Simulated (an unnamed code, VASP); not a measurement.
# RuN: results and run times by method

The system is a crystal of composition RuN. A relaxation of cell and atoms at the PBE0 level (2 atoms, 5×5×5 k mesh) needed 51 s in the unnamed code, on 2 threads of an Intel Xeon Platinum 8259CL (Cascade Lake).

Cell: 2 atoms, space group F-43m, edges of 3.227 Å, angles of 60°, 11.89 Å³ per atom. Single points with forces and stress, run with the unnamed code. Settings: no spin polarisation.

| Method | Basis | k mesh | Gap (eV) | Pressure (GPa) | Wall time | Hardware | Notes |
| --- | --- | --- | --- | --- | --- | --- | --- |
| PBE | all-electron LAPW | 10×10×10 | none | −2.9 | 16 s | 1 thread, Intel Xeon at 2.7 GHz |  |
| r²SCAN | PAW, 500 eV | 10×10×10 | none | −6.7 | 14 s | 2 threads, Intel Xeon at 2.5 GHz (Skylake/Cascade Lake) | also bands on a path and band characters |
| HF | PAW, 420 eV | 5×5×5 | none | −2.9 | 27 s | 1 × NVIDIA H100 + 2 threads, AMD EPYC 7R13 (Zen 3) |  |
| r²SCAN0 | PAW, 500 eV | 5×5×5 | none | −14.0 | 50 s | 1 × NVIDIA H100 + 2 threads, AMD EPYC 7R13 (Zen 3) |  |
| r²SCAN50 | PAW, 500 eV | 5×5×5 | none | −19.6 | 34 s | 1 × NVIDIA H100 + 2 threads, AMD EPYC 7R13 (Zen 3) |  |
| r²SCANh | PAW, 500 eV | 5×5×5 | none | −9.8 | 56 s | 1 × NVIDIA H100 + 2 threads, AMD EPYC 7R13 (Zen 3) |  |

No ratio to PBE is drawn for the higher levels, since the runs differ in hardware and settings.

The starting cell is the same as above. Relaxations of cell and atoms, run with the unnamed code. Settings: plane waves to 420 eV with PAW; no spin polarisation.

| Method | k mesh | Relaxed volume (Å³/atom) | Gap (eV) | Wall time | Hardware |
| --- | --- | --- | --- | --- | --- |
| PBE | 10×10×10 | 11.75 | none | 15 s | 2 threads, AMD EPYC (Zen 3) |
| PBE0 | 5×5×5 | 11.36 | none | 51 s | 2 threads, Intel Xeon Platinum 8259CL (Cascade Lake) |

No ratio is drawn from the two times, since the runs differ in hardware and settings.

Starting cell: 2 atoms, space group F-43m, edges of 3.227 Å, angles of 60°, 11.89 Å³ per atom. Relaxations of cell and atoms, run with VASP 6.6.1. Settings: plane waves to 600 eV with PAW (N, Ru_pv); no spin polarisation. Each one ran with 1 MPI rank on an Intel Xeon 6975P-C (Granite Rapids).

| Method | k mesh | Relaxed volume (Å³/atom) | Gap (eV) |
| --- | --- | --- | --- |
| PBEsol | 8×8×8 | 11.39 | none |
| r²SCAN | 16×16×16 | 11.62 | none |

The PBE0 run was launched with `dft run input.yaml --threads 2 --pin off --max-ram 5632MiB --backend cpu --events-out ev --progress --plain --runs-dir out`.

Times are wall-clock times, each measured once on a shared host, where other jobs can slow it. Other jobs may have used the GPU too. The times of the unnamed code are those of a development build of December 2026. The 5×5×5 mesh is coarse, and a denser one would cost more. Results belong to these settings; their convergence is not shown here.
